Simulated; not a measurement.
The cost of calculations on YCl3

YCl3 has 4 atoms, and is taken here as neutral and with spin multiplicity 5, which need not be its ground state. A run at the RPA@PBE/def2-TZVP level (151 basis functions) took 7.0 s, on 4 threads of an Arm Neoverse V2, building on an earlier run. Every run below took under a minute.

Neighbour distances: Y–Cl 2.66 to 2.85 Å, Cl–Cl 2.55 Å. Single points, computed with an electronic-structure code. Settings: def2-TZVP (151 functions); unrestricted; no search from other starts; core potential; started from an earlier run. Each run used 4 threads of an Arm Neoverse V2.

Method        Energy (hartree)  Correlation energy (hartree)  Wall time  Notes
PBE-D4        −1418.34732       –                             7.0 s
r²SCAN-D4     −1418.82577       –                             21 s
HF            −1416.37575       –                             8.5 s
CAM-B3LYP-D4  −1418.87410       –                             15 s
PBE0-D4       −1418.41816       –                             13 s
r²SCANh-D4    −1418.80246       –                             24 s
B2PLYP        −1418.38388       –                             16 s       15 frozen orbitals
RPA@PBE       −1417.59575       −1.32622                      7.0 s      15 frozen orbitals

No ratio to PBE-D4 is drawn for the higher levels, because of a start from an earlier run.

The RPA@PBE run was launched with:
    dft run in.yaml --threads 4 --pin off --events-out ev --progress --plain --max-ram 3916MiB

Times are wall-clock times, each measured once on a shared host, where other jobs can slow it. The times of the program are those of a development build of December 2026. The results hold for the settings shown, and need not be converged.
